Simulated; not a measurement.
# Timings for CH5LiOSi2: HF and r²SCAN

CH5LiOSi2 (SMILES [Li][O][SiH]=C[SiH3]) has 10 atoms, and is taken here as neutral and with spin multiplicity 1. A run at the r²SCAN-D4/def2-SVP level (98 basis functions) needed 1.6 s, on 2 threads of an Arm Neoverse V2. Every run below took under ten seconds.

Neighbour distances include: Si–O 1.59 Å, Si–C 1.77 to 1.85 Å, Li–O 1.61 Å, Si–H 1.46 to 1.48 Å. Single points, computed with an electronic-structure code. Each one ran with 2 threads of an Arm Neoverse V2.

| Method | Basis | Energy (hartree) | Wall time | Notes |
| --- | --- | --- | --- | --- |
| r²SCAN-D4 | def2-SVP (98 functions) | −702.49117 | 1.6 s | no search from other starts |
| HF | STO-3G (38 functions) | −692.66550 | 0.22 s |  |

No cost ratio is given, since the runs differ in settings.

The r²SCAN-D4/def2-SVP run was launched with `dft run input.yaml --threads 2 --pin off --max-ram 4350MiB --events-out events.jsonl --progress --plain --runs-dir runs`.

Times are wall-clock times, each measured once on a host shared with other jobs, which makes it rough. The times of the program are those of a development build of December 2026. Unless noted, its times include a search for a lower state from other starts. The results hold for the settings shown, and need not be converged.
